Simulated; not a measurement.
# How long does r²SCAN take for Si4H6O?

Si4H6O (SMILES [SiH3][Si]1=[SiH]O[SiH2]1) has 11 atoms, and is taken here as neutral and with spin multiplicity 1. A run at the r²SCAN-D4/def2-SVP level (116 basis functions) needed 1.2 s, on 2 threads of an Intel Xeon 6975P-C (Granite Rapids).

Neighbour distances: Si–Si 2.32 to 2.36 Å, Si–O 1.61 to 1.71 Å, Si–H 1.47 to 1.48 Å. Single points, run with an electronic-structure code. Hardware for each run: 2 threads of an Intel Xeon 6975P-C (Granite Rapids).
- r²SCAN-D4 (def2-SVP, 116 functions; no search from other starts): 1.2 s; energy −1236.21314 hartree, HOMO–LUMO gap 2.07 eV
- HF (STO-3G, 47 functions): 0.16 s; energy −1219.68993 hartree

No ratio is drawn from the two times, since the runs differ in settings.

The r²SCAN-D4/def2-SVP run was launched with `dft run input.yaml --threads 2 --pin off --max-ram 4350MiB --events-out events.jsonl --progress --plain --runs-dir runs`.

Times are wall-clock times, each measured once on a host shared with other jobs, which makes it rough. The program was a development build of December 2026, and later builds may differ in speed. Unless noted, its times include a search for a lower state from other starts. The results hold for the settings shown, and need not be converged.
